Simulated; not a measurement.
# CH3BS: results and run times by method

CH3BS (SMILES B1CS1) has 6 atoms, and is taken here as neutral and with spin multiplicity 3, which need not be its ground state. A run at the B2GP-PLYP/def2-mTZVP level (69 basis functions) took 4.8 s, on 2 threads of an Arm Neoverse V1. Every run below took under ten seconds.

Neighbour distances include: C–S 1.86 Å, B–S 1.74 Å, B–C 1.53 Å, C–H 1.09 Å. Single point with forces, computed with an electronic-structure code. Settings: def2-mTZVP (69 functions); unrestricted. B2GP-PLYP (7 frozen orbitals) took 4.8 s on 2 threads of an Arm Neoverse V1. Result: energy −462.50632 hartree.

Another geometry was used too. Neighbour distances include: C–S 1.85 Å, B–S 1.72 Å, B–C 1.54 Å, C–H 1.08 Å. Single point, computed with an electronic-structure code. Settings: def2-SVP (61 functions); unrestricted; no search from other starts. r²SCAN-D4 took 1.2 s on 2 threads of an Arm Neoverse V2. Result: energy −462.54223 hartree.

The B2GP-PLYP/def2-mTZVP run was launched with `dft run in.yaml --threads 2 --pin off --events-out ev --progress --plain --max-ram 4352MiB`.

Each time is the wall time of a single run on a shared host, where other jobs can slow it. The program was a development build of December 2026, and later builds may differ in speed. Unless noted, its times include a search for a lower state from other starts. Results belong to these settings; their convergence is not shown here.
